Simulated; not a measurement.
# Timings for C2H5MgSi: HF and r²SCAN

C2H5MgSi has 9 atoms, and is taken here with a charge of +1 and with spin multiplicity 1. A run at the r²SCAN-D4/def2-SVP level (89 basis functions) finished in 1.8 s, on 2 threads of an Arm Neoverse V2. Every run below took under ten seconds.

Neighbour distances include: Si–C 1.81 Å, Mg–C 2.26 Å, C–C 1.41 Å, Si–H 1.45 to 1.46 Å. Single points, computed with an electronic-structure code. Each run used 2 threads of an Arm Neoverse V2.

| Method | Basis | Energy (hartree) | Wall time | Notes |
| --- | --- | --- | --- | --- |
| r²SCAN-D4 | def2-SVP (89 functions) | −568.14201 | 1.8 s | no search from other starts |
| HF | STO-3G (33 functions) | −560.17530 | 0.12 s |  |

No cost ratio is given, since the runs differ in settings.

The r²SCAN-D4/def2-SVP run was launched with `dft run input.yaml --threads 2 --pin off --max-ram 4350MiB --events-out events.jsonl --progress --plain --runs-dir runs`.

Times are wall-clock times, each measured once on a host shared with other jobs, which makes it rough. The program was a development build of December 2026, and later builds may differ in speed. Unless noted, its times include a search for a lower state from other starts. The results hold for the settings shown, and need not be converged.
